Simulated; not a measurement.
# Li4H5: results and run times by method

Li4H5 has 9 atoms, and is taken here with a charge of −1 and with spin multiplicity 3, which need not be its ground state. A run at the PBE0-D4/def2-TZVPD level (113 basis functions) took 2.4 s, on 4 threads of an Arm Neoverse V2. Every run below took under ten seconds.

Neighbour distances: Li–Li 2.49 to 2.50 Å, Li–H 1.80 to 1.90 Å. Single points, run with an electronic-structure code. Settings: def2-TZVPD (113 functions); unrestricted; no search from other starts. Hardware for each run: 4 threads of an Arm Neoverse V2.
- PBE-D4 (started from an earlier run): 1.6 s; energy −32.92067 hartree
- r²SCAN-D4 (started from an earlier run): 3.1 s; energy −32.99089 hartree
- PBE0-D4: 2.4 s; energy −32.92725 hartree

No ratio to PBE-D4 is drawn for r²SCAN-D4 or PBE0-D4, because of different settings or a start from an earlier run. The highest filled level lies above zero in at least one run, where the extra charge is then held only by the finite basis.

The PBE0-D4 run was launched with `dft run in.yaml --threads 4 --pin off --events-out ev --progress --plain --max-ram 3916MiB`.

Times are wall-clock times, each measured once on a host shared with other jobs, which makes it rough. The program was a development build of December 2026, and later builds may differ in speed. The results hold for the settings shown, and need not be converged.
